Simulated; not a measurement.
# What BLYP and B97 cost for CuPHOF3

CuPHOF3 (SMILES [OH][Cu-][P+](F)(F)F) has 7 atoms, and is taken here as neutral and with spin multiplicity 3, which need not be its ground state. A run at the B97/aug-cc-pVDZ level (187 basis functions) finished in 2.9 min, on 4 threads of an Arm Neoverse V1.

Neighbour distances: Cu–P 2.09 Å, Cu–O 1.77 Å, P–F 1.55 Å, O–H 0.96 Å. Single points with forces, computed with an electronic-structure code. Settings: unrestricted. Hardware for each run: 4 threads of an Arm Neoverse V1.

| Method | Basis | Energy (hartree) | Dipole (D) | Wall time |
| --- | --- | --- | --- | --- |
| BLYP | ANO-RCC-VTZP (227 functions) | −2372.99132 | 2.30 | 5.3 min |
| B97 | aug-cc-pVDZ (187 functions) | −2357.02486 | 1.53 | 2.9 min |

No cost ratio is given, since the runs differ in settings.

The B97/aug-cc-pVDZ run was launched with `dft run in.yaml --threads 4 --pin off --events-out ev --progress --plain --max-ram 10444MiB`.

Times are wall-clock times, each measured once on a shared host, where other jobs can slow it. The times of the program are those of a development build of December 2026. Unless noted, its times include a search for a lower state from other starts. Results belong to these settings; their convergence is not shown here.
